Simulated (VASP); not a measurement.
# WC (Qusongite) (P-6m2) in VASP: further runs

Aim: see how the results for WC (Qusongite) move with the level of theory and the settings. Levels: PBE, PBEsol, SVWN5, BLYP+D3(BJ). Tasks: elastic constants, phonons, density of states.

All numbers are computed with VASP 6.6.1; they aren't measurements. Logs are shortened: lines on timing, memory, paths and dates and some standing lists are left out, and cuts for length are marked.

## (1) Starting point

Symmetry: P-6m2, No. 187, hexagonal system. The conventional cell has a = 2.907 Å, b = 2.907 Å, c = 2.837 Å, α = 90.00°, β = 90.00°, γ = 120.00°. W (site symmetry -6m2) is surrounded by 6 C at 2.20 Å. Around C (site symmetry -6m2) lie 6 W at 2.20 Å.

## (2) Elastic constants, PBE

File INCAR:

```
SYSTEM = WC
PREC = Accurate ; ENCUT = 600
EDIFF = 1E-8 ; ISMEAR = -1
SIGMA = 0.05 ; LREAL = .False.
LASPH = .True. ; NELM = 100
ALGO = Normal ; ISIF = 3
LWAVE = .False. ; LCHARG = .True.
GGA = PE ; NBANDS = 16
IBRION = 6 ; NFREE = 2
POTIM = 0.015 ; NSW = 1
```

File KPOINTS:

```
regular mesh
0
Gamma
  7 7 7
  0 0 0
```

File POSCAR:

```
WC
1.0
    2.9065000000      0.0000000000      0.0000000000
   -1.4532500000      2.5171028361      0.0000000000
    0.0000000000      0.0000000000      2.8366000000
W C
1 1
Direct
    0.0000000000      0.0000000000      0.0000000000
    0.6666666667      0.3333333333      0.5000000000
```

Potentials or basis: VASP PAW PBE potentials, release 64 (W_sv, C).

Started as:

```sh
> cat potpaw_PBE.64/W_sv/POTCAR potpaw_PBE.64/C/POTCAR > POTCAR
> mpirun -np 1 vasp_std > vasp.out
```

OUTCAR:

```text
SYSTEM = WC
   PREC = Accurate
   ENCUT = 600
   EDIFF = 1E-8
   ISMEAR = -1
   LREAL = .False.
   LASPH = .True.
   NELM = 100
   ISIF = 3
   GGA = PE
   IBRION = 6
   NFREE = 2
   POTIM = 0.015
   NSW = 1

 ion  position               nearest neighbor table
   1  0.000  0.000  0.000-   2 2.20   2 2.20   2 2.20   2 2.20   2 2.20   2 2.20
   2  0.667  0.333  0.500-   1 2.20   1 2.20   1 2.20   1 2.20   1 2.20   1 2.20

  LATTYP: Found a hexagonal cell.
 ALAT       =     2.9065000000
 C/A-ratio  =     0.9759504559

  Lattice vectors:

 A1 = (   2.9065000000,   0.0000000000,   0.0000000000)
 A2 = (  -1.4532500000,   2.5171028361,   0.0000000000)
 A3 = (   0.0000000000,   0.0000000000,   2.8366000000)

Analysis of symmetry for initial positions (statically):
=====================================================================
 Subroutine PRICEL returns:
 Original cell was already a primitive cell.

 Routine SETGRP: Setting up the symmetry group for a
 hexagonal supercell.

 Subroutine GETGRP returns: Found 12 space group operations
 (whereof 12 operations were pure point group operations)
 out of a pool of 24 trial point group operations.

The static configuration has the point symmetry D_3h.

Analysis of symmetry for dynamics (positions and initial velocities):
=====================================================================
 Subroutine PRICEL returns:
 Original cell was already a primitive cell.

 Routine SETGRP: Setting up the symmetry group for a
 hexagonal supercell.

 Subroutine GETGRP returns: Found 12 space group operations
 (whereof 12 operations were pure point group operations)
 out of a pool of 24 trial point group operations.

The dynamic configuration has the point symmetry D_3h.

 Subroutine INISYM returns: Found 12 space group operations
 (whereof 12 operations are pure point group operations),
 and found     1 'primitive' translations

----------------------------------------------------------------------------------------

                                     Primitive cell

  volume of cell :      20.7525

  direct lattice vectors                    reciprocal lattice vectors
     2.906500000  0.000000000  0.000000000     0.344056425  0.198641070  0.000000000
    -1.453250000  2.517102836  0.000000000     0.000000000  0.397282139  0.000000000
     0.000000000  0.000000000  2.836600000     0.000000000  0.000000000  0.352534725

  length of vectors
     2.906500000  2.906500000  2.836600000     0.397282139  0.397282139  0.352534725

  position of ions in fractional coordinates (direct lattice)
     0.000000000  0.000000000  0.000000000
     0.666666667  0.333333333  0.500000000

  ion indices of the primitive-cell ions
   primitive index   ion index
                 1           1
                 2           2

----------------------------------------------------------------------------------------

 KPOINTS: regular mesh

Automatic generation of k-mesh.
 Grid dimensions read from file:
 generate k-points for:    7    7    7

 Generating k-lattice:

[... 99 lines left out ...]

--------------------------------------- Ionic step        1  -------------------------------------------

 number of electron      18.0000000 magnetization

 Free energy of the ion-electron system (eV)
  ---------------------------------------------------
  ext. energy  EPLUGINS =         0.00000000
  ---------------------------------------------------
  free energy    TOTEN  =       -22.43865254 eV

  energy without entropy =      -22.43534120  energy(sigma->0) =      -22.43699687

------------------------ aborting loop because EDIFF is reached ----------------------------------------

  FORCE on cell =-STRESS in cart. coord.  units (eV):
  Direction    XX          YY          ZZ          XY          YZ          ZX
  --------------------------------------------------------------------------------------
  -------------------------------------------------------------------------------------
  Total        0.8974228      0.8974228      0.9226482      0.0000000      0.0000000      0.0000000
  in kB       69.2848533     69.2848533     71.2323604      0.0000000      0.0000000      0.0000000
  external PRESSURE =      69.9340224 kB  Pullay stress =       0.0000000 kB
[... 89 lines left out ...]
  FREE ENERGIE OF THE ION-ELECTRON SYSTEM (eV)
  ---------------------------------------------------
  free  energy   TOTEN  =       -22.4142624203 eV

  energy  without entropy=      -22.4118571792  energy(sigma->0) =      -22.41305980

[... ionic steps 4 to 18 ...]

--------------------------------------- Ionic step       19  -------------------------------------------

 number of electron      18.0000000 magnetization

------------------------ aborting loop because EDIFF is reached ----------------------------------------
[... 67 lines left out ...]
--------------------------------------- Ionic step       21  -------------------------------------------

 number of electron      18.0000001 magnetization

 Free energy of the ion-electron system (eV)
  ---------------------------------------------------
  ext. energy  EPLUGINS =         0.00000000
  ---------------------------------------------------
  free energy    TOTEN  =       -22.43702303 eV

  energy without entropy =      -22.43369683  energy(sigma->0) =      -22.43535993

 E-fermi :  11.1928     XC(G=0): -13.8010

 val. band max:       11.1732316256   @ k =   0.1429   0.0000   0.4286
 cond. band min:      11.2241097754   @ k =   0.0000   0.0000   0.1429
 fundamental gap:      0.0508781498
 Fermi energy:        11.1927645808

 k-point     1 :       0.0000    0.0000    0.0000
  band No.  band energies     occupation
      1     -62.9275      2.00000
      2     -26.9216      2.00000
      3     -26.7992      2.00000
      4     -26.7992      2.00000
      5      -3.3780      2.00000
      6       6.7579      2.00000
[... 433 lines left out ...]
      3     -27.2216      2.00000
      4     -27.1851      2.00000
      5       0.2920      2.00000
      6       4.8342      2.00000
[... 8 lines left out ...]
     15      24.7336      0.00000
     16      26.6237      0.00000

 [... further k-points ...]
[... 5 lines left out ...]
  --------------------------------------------------------------------------------------
  -------------------------------------------------------------------------------------
  Total        0.9035791      0.9035791      0.9300296      0.0000000      0.0000000      0.0000000
  in kB       69.7601479     69.7601479     71.8022369      0.0000000      0.0000000      0.0000000
  external PRESSURE =      70.4408443 kB  Pullay stress =       0.0000000 kB
[... 17 lines left out ...]
  FREE ENERGIE OF THE ION-ELECTRON SYSTEM (eV)
  ---------------------------------------------------
  free  energy   TOTEN  =       -22.4370230294 eV

  energy  without entropy=      -22.4336968317  energy(sigma->0) =      -22.43535993

 INTERNAL STRAIN TENSORS FROM STRAINED CELLS
 ============================================

 INTERNAL STRAIN TENSOR FOR ION    1 for displacements in x,y,z  (eV/Angst):
          X           Y           Z          XY          YZ          ZX
  --------------------------------------------------------------------------------
  x     0.00000    -0.00000     0.00000     4.37325    -0.00000    -0.00000
  y     4.42693    -4.40272     0.00000    -0.00013    -0.00021     0.00010
  z     0.00000     0.00000     0.00000     0.00000     0.00800     0.00000

 INTERNAL STRAIN TENSORS FROM DISPLACED ATOMS
 ============================================

 INTERNAL STRAIN TENSOR FOR ION    1 for displacements in x,y,z  (eV/Angst):
          X           Y           Z          XY          YZ          ZX
  --------------------------------------------------------------------------------
  x    -0.00000     0.00000     0.00000     4.21918     0.00000     0.00000
  y     4.21918    -4.21918     0.00000     0.00000     0.00000     0.00000
  z     0.00000     0.00000     0.00000     0.00000     0.00000     0.00000

 INTERNAL STRAIN TENSOR FOR ION    2 for displacements in x,y,z  (eV/Angst):
          X           Y           Z          XY          YZ          ZX
  --------------------------------------------------------------------------------
  x     0.00000     0.00000     0.00000    -4.20969     0.00000     0.00000
  y    -4.20969     4.20969     0.00000     0.00000     0.00000     0.00000
  z     0.00000     0.00000     0.00000     0.00000     0.00000     0.00000

 Eigenvectors and eigenvalues of the dynamical matrix
 ----------------------------------------------------

   1 f  =   18.772034 THz   117.948171 2PiTHz  626.167669 cm-1    77.634862 meV
             X         Y         Z           dx          dy          dz
      0.000000  0.000000  0.000000     0.000000    0.247670    0.000000
      1.453250  0.839034  1.418300     0.000000   -0.968845    0.000000
[... 21 lines left out ...]
   6 f/i=    0.000944 THz     0.005931 2PiTHz    0.031488 cm-1     0.003904 meV
             X         Y         Z           dx          dy          dz
      0.000000  0.000000  0.000000     0.000000    0.000000    0.968840
      1.453250  0.839034  1.418300     0.000000    0.000000    0.247689

--------------------------------------------------------------------------------------------------------

 ELASTIC MODULI CONTR FROM IONIC RELAXATION (kBar)
 Direction    XX          YY          ZZ          XY          YZ          ZX
 --------------------------------------------------------------------------------
 XX         -84.3432     84.3432      0.0000      0.0000      0.0000      0.0000
 YY          84.3432    -84.3432      0.0000     -0.0000      0.0000      0.0000
 ZZ           0.0000      0.0000      0.0000      0.0000      0.0000      0.0000
 XY           0.0000     -0.0000      0.0000    -84.3432      0.0000      0.0000
 YZ           0.0000      0.0000      0.0000      0.0000      0.0000      0.0000
 ZX           0.0000      0.0000      0.0000      0.0000      0.0000      0.0000
 --------------------------------------------------------------------------------

 TOTAL ELASTIC MODULI (kBar)
 Direction    XX          YY          ZZ          XY          YZ          ZX
 --------------------------------------------------------------------------------
 XX        7182.2771   2610.1010   1892.1523      0.0000      0.0000      0.0000
 YY        2610.1010   7182.2771   1892.1523     -0.0000      0.0000      0.0000
 ZZ        1892.1523   1892.1523   9879.2434      0.0000      0.0000      0.0000
 XY           0.0000     -0.0000      0.0000   2286.0880      0.0000      0.0000
 YZ           0.0000      0.0000      0.0000      0.0000   3183.0068      0.0000
 ZX           0.0000      0.0000      0.0000      0.0000      0.0000   3183.0063
 --------------------------------------------------------------------------------
```

It took 2.2 min on 1 thread of Intel Xeon 6975P-C (Granite Rapids), shared host; peak memory 0.21 GiB.

What came out:

- Voigt bulk modulus: 418 GPa
- Highest phonon frequency at Γ, LO-TO splitting left out: 626 cm⁻¹

Phonon frequencies in cm⁻¹ (negative: imaginary):
```
              q point        frequencies
(0.000, 0.000, 0.000)  0 0 0 591 626 626
```

Elastic tensor in Voigt notation (GPa, in the Cartesian axes of the cell as first typed):
```
725 268 196   0   0   0
268 725 196   0   0   0
196 196 995   0   0   0
  0   0   0 318   0   0
  0   0   0   0 318   0
  0   0   0   0   0 229
```

Clamped-ion elastic tensor (GPa):
```
734 260 196   0   0   0
260 734 196   0   0   0
196 196 995   0   0   0
  0   0   0 318   0   0
  0   0   0   0 318   0
  0   0   0   0   0 237
```

Note on the elastic constants: the cell is under a pressure of 7.0 GPa, the mean of the first three numbers on the first "in kB" line of OUTCAR. By convention, VASP's IBRION = 6 tables give the curvature of the energy in logarithmic strain, while the moduli and stability follow from the slopes of stress against strain. In a stressed cell the two differ by the pressure in the nine constants of the upper-left block (C11, C12, …, C33). So 7.0 GPa was added to those nine, and the others, such as C44, are unchanged. That makes C11 725 GPa in place of 718, and the Voigt bulk modulus 418 GPa in place of 411. The table in the OUTCAR excerpt is as VASP printed it.

Caveat: the cell is under stress, which shifts elastic constants.

(Continued in part 2 of 2.)
